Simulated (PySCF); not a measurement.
# C6H9OPS at 2 levels of theory: results, times and hardware

C6H9OPS (SMILES C#CP1(=S)CCOCC1) has 18 atoms, and is taken here as neutral and with spin multiplicity 1. An NMR calculation at the B3LYP/pcSseg-1 level (212 basis functions) finished in 44 s in PySCF, on 1 thread of an Intel Xeon Platinum 8488C (Sapphire Rapids). Every run below took under a minute.

Neighbour distances include: P–S 1.94 Å, C–P 1.78 to 1.83 Å, C–O 1.40 Å, C–C 1.21 to 1.53 Å. NMR calculations, run with PySCF 2.14.0 (with in-house routines). Settings: pcSseg-1 (212 functions); density fitting. Each one ran with 1 thread of an Intel Xeon Platinum 8488C (Sapphire Rapids).

| Method | Mean C shielding (ppm) | Mean H shielding (ppm) | HOMO–LUMO gap (eV) | Wall time | Notes |
| --- | --- | --- | --- | --- | --- |
| B3LYP | 112.8 | 28.64 | 5.64 | 44 s |  |
| PBE0 | 118.5 | 28.33 | 6.39 | 47 s | continuum solvent, chloroform; also field gradients |

No cost ratio is given, since the runs differ in settings.

Times are wall-clock times, each measured once on a shared host, where other jobs can slow it. The results hold for the settings shown, and need not be converged.
